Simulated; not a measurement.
YMnO3: results and run times by method

The system is a crystal of composition YMnO3. A relaxation of cell and atoms at the r²SCAN level (10 atoms, 8×8×3 k mesh) took 1.8 min, on 4 threads of an Intel Xeon Platinum 8259CL (Cascade Lake). Every run below took under five minutes.

Starting cell: 10 atoms, space group P6_3/mmc, edges of 3.630, 3.630 and 11.354 Å, angles of 90°, 90° and 120°, 12.96 Å³ per atom. Relaxations of cell and atoms, computed with an electronic-structure code. Settings: an 8×8×3 k mesh; spin-polarised. Each one ran with 4 threads of an Intel Xeon Platinum 8259CL (Cascade Lake).

Method  Basis        Relaxed volume (Å³/atom)  Gap (eV)  Net moment (μB)  Wall time
PBE     PAW, 420 eV  12.72                     –         8.00             56 s
PBEsol  PAW, 420 eV  12.28                     –         8.00             61 s
r²SCAN  PAW, 500 eV  12.50                     0.03      8.00             1.8 min

No ratio to PBE is drawn for r²SCAN, since the runs differ in settings.

The r²SCAN run was launched with:
    dft run input.yaml --threads 4 --pin off --max-ram 11264MiB --backend cpu --events-out ev --progress --plain --runs-dir out

Each time is the wall time of a single run on a shared host, where other jobs can slow it. The times of the program are those of a development build of December 2026. With spin, its times can include a search for a lower state. Gaps are read on the k mesh, which can miss the band edges. Some runs may not have reached the lowest state. The results hold for the settings shown, and need not be converged.
